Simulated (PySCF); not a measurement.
# Timings for C5H5N: OLYP, PBE0 and more

C5H5N (SMILES CC1=CC1C#N) has 11 atoms, and is taken here as neutral and with spin multiplicity 1. An NMR calculation at the PBE0/pcSseg-1 level (127 basis functions) needed 9.4 s in PySCF, on 1 thread of an Intel Xeon Platinum 8488C (Sapphire Rapids). Every run below took under a minute.

Neighbour distances: C–N 1.15 Å, C–C 1.30 to 1.52 Å, C–H 1.06 to 1.09 Å. NMR calculations, computed with PySCF 2.14.0 (with in-house routines). Settings: density fitting. Each run used 1 thread of an Intel Xeon Platinum 8488C (Sapphire Rapids).

| Method | Basis | Mean C shielding (ppm) | Mean H shielding (ppm) | HOMO–LUMO gap (eV) | Wall time | Notes |
| --- | --- | --- | --- | --- | --- | --- |
| OLYP | cc-pVTZ (250 functions) | 116.8 | 28.76 | 5.47 | 38 s | also fields on a grid |
| PBE0 | pcSseg-1 (127 functions) | 112.5 | 28.63 | 7.70 | 9.4 s | also field gradients |
| WP04 | 6-31G* (94 functions) | 122.0 | 29.63 | 6.77 | 13 s | continuum solvent, dimethylsulfoxide |

No ratio to OLYP/cc-pVTZ is drawn for PBE0/pcSseg-1 or WP04/6-31G*, since the runs differ in settings.

Times are wall-clock times, each measured once on a shared host, where other jobs can slow it. Results belong to these settings; their convergence is not shown here.
